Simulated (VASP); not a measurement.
The cost of calculations on In2AlN3

The system is a crystal of composition In2AlN3. A relaxation of cell and atoms at the r²SCAN level (12 atoms, 4×4×4 k mesh) took 57 min in VASP, with 1 MPI rank on an AMD EPYC (Zen 5).

Starting cell: 12 atoms, space group Cmc2_1, edges of 5.940, 5.940 and 5.500 Å, angles of 90°, 90° and 59.8°, 13.98 Å³ per atom. Relaxations of cell and atoms, run with VASP 6.6.1. Settings: no spin polarisation.

Method  Basis                      k mesh  Relaxed volume (Å³/atom)  Gap (eV)  Wall time  Hardware
PBE     PAW (Al, In_d, N), 600 eV  6×6×6   13.97                     0.88      19 min     1 MPI rank, AMD EPYC (Zen 5)
PBEsol  PAW (Al, In_d, N), 600 eV  6×6×6   13.55                     0.95      20 min     2 MPI ranks, Intel Xeon 6975P-C (Granite Rapids)
r²SCAN  PAW (Al, In_d, N), 660 eV  4×4×4   13.62                     1.37      57 min     1 MPI rank, AMD EPYC (Zen 5)

No ratio to PBE is drawn for r²SCAN, since the runs differ in settings. The time of r²SCAN includes a first relaxation with PBE, which took 7.8 min. A busy host probably lengthened the run of PBEsol.

Each step of the r²SCAN run was launched with:
    mpirun -np 1 vasp_std > vasp.out

Each time is the wall time of a single run on a shared host, where other jobs can slow it. Gaps are read on the k mesh, which can miss the band edges. The results hold for the settings shown, and need not be converged.
